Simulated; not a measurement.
What PBE and MP2 cost for RhPt5

RhPt5 has 6 atoms, and is taken here with a charge of +1 and with spin multiplicity 1. A run at the MP2/def2-TZVP level (240 basis functions) needed 82 s, on 4 threads of an Arm Neoverse V2, building on an earlier run.

Neighbour distances: Pt–Pt 2.38 to 3.38 Å, Rh–Pt 2.36 to 3.38 Å. Single points, computed with an electronic-structure code. Settings: def2-TZVP (240 functions); no search from other starts; core potential; started from an earlier run. Hardware for each run: 4 threads of an Arm Neoverse V2.

Method      Energy (hartree)  Correlation energy (hartree)  HOMO–LUMO gap (eV)  Wall time  Notes
PBE-D4      −707.42508        –                             –                   12 s       also forces
B97M-V      −706.97873        –                             0.21                36 s
r²SCAN-D4   −707.42051        –                             0.08                19 s
PBE0-D4     −706.98248        –                             1.58                39 s
r²SCAN0-D4  −706.92581        –                             1.63                70 s
r²SCANh-D4  −707.22032        –                             0.77                56 s
MP2         −704.22770        −2.86721                      –                   82 s       no frozen orbitals

No ratio to PBE-D4 is drawn for the higher levels, since the runs differ in settings.

The MP2 run was launched with:
    dft run in.yaml --threads 4 --pin off --events-out ev --progress --plain --max-ram 4787MiB

Times are wall-clock times, each measured once on a shared host, where other jobs can slow it. The program was a development build of December 2026, and later builds may differ in speed. The results hold for the settings shown, and need not be converged.
